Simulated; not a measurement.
# The cost of calculations on CH8OSiSn

CH8OSiSn (SMILES O[CH2][SnH2][SiH3]) has 12 atoms, and is taken here as neutral and with spin multiplicity 1. A run at the CCSD(T)/def2-TZVPP level (266 basis functions) finished in 59 s, on 4 threads of an Intel Xeon 6975P-C (Granite Rapids). Every run below took under five minutes.

Neighbour distances include: Sn–Si 2.57 Å, Sn–C 2.18 Å, C–O 1.41 Å, Sn–H 1.71 Å. Single points, run with an electronic-structure code. Settings: core potential. Hardware for each run: 4 threads of an Intel Xeon 6975P-C (Granite Rapids).

| Method | Basis | Energy (hartree) | Correlation energy (hartree) | HOMO–LUMO gap (eV) | Dipole (D) | Wall time | Notes |
| --- | --- | --- | --- | --- | --- | --- | --- |
| LDA | def2-TZVPP (266 functions) | −619.49275 | – | 4.70 | – | 0.85 s |  |
| BLYP-D4 | def2-TZVPP (266 functions) | −621.86764 | – | 4.75 | – | 1.2 s |  |
| B97M-V | def2-TZVPP (266 functions) | −621.85935 | – | 5.14 | – | 4.4 s |  |
| r²SCAN-D4 | def2-TZVPP (266 functions) | −621.94496 | – | 5.28 | 1.14 | 2.6 s | also forces |
| HSE06-D4 | def2-TZVPP (266 functions) | −621.69664 | – | 6.02 | – | 2.0 s |  |
| PBE0-D4 | def2-TZVPP (266 functions) | −621.71196 | – | 6.78 | – | 2.0 s |  |
| ωB97X-V | def2-TZVPP (266 functions) | −621.85470 | – | 10.88 | – | 4.1 s |  |
| B2PLYP | def2-TZVPP (266 functions) | −621.52805 | – | – | – | 3.9 s | 11 frozen orbitals |
| MP2 | def2-QZVPP (506 functions) | −620.84365 | −1.13827 | – | – | 15 s | 11 frozen orbitals |
| RPA@PBE | def2-TZVPP (266 functions) | −621.06237 | −1.43500 | – | – | 4.7 s | 11 frozen orbitals |
| CCSD(T) | def2-TZVPP (266 functions) | −620.64702 | −0.95795 | – | – | 59 s | 11 frozen orbitals |

With matching settings and hardware, B2PLYP/def2-TZVPP took about 3.1 times as long as BLYP-D4/def2-TZVPP, RPA@PBE/def2-TZVPP about 3.8 times and CCSD(T)/def2-TZVPP about 47 times. No ratio to BLYP-D4/def2-TZVPP is drawn for r²SCAN-D4/def2-TZVPP or MP2/def2-QZVPP, since the runs differ in settings.

The CCSD(T)/def2-TZVPP run was launched with `dft run in.yaml --threads 4 --pin off --events-out ev --progress --plain --max-ram 10444MiB`.

Each time is the wall time of a single run on a host shared with other jobs, which makes it rough. The program was a development build of December 2026, and later builds may differ in speed. Unless noted, its times include a search for a lower state from other starts. Results belong to these settings; their convergence is not shown here.
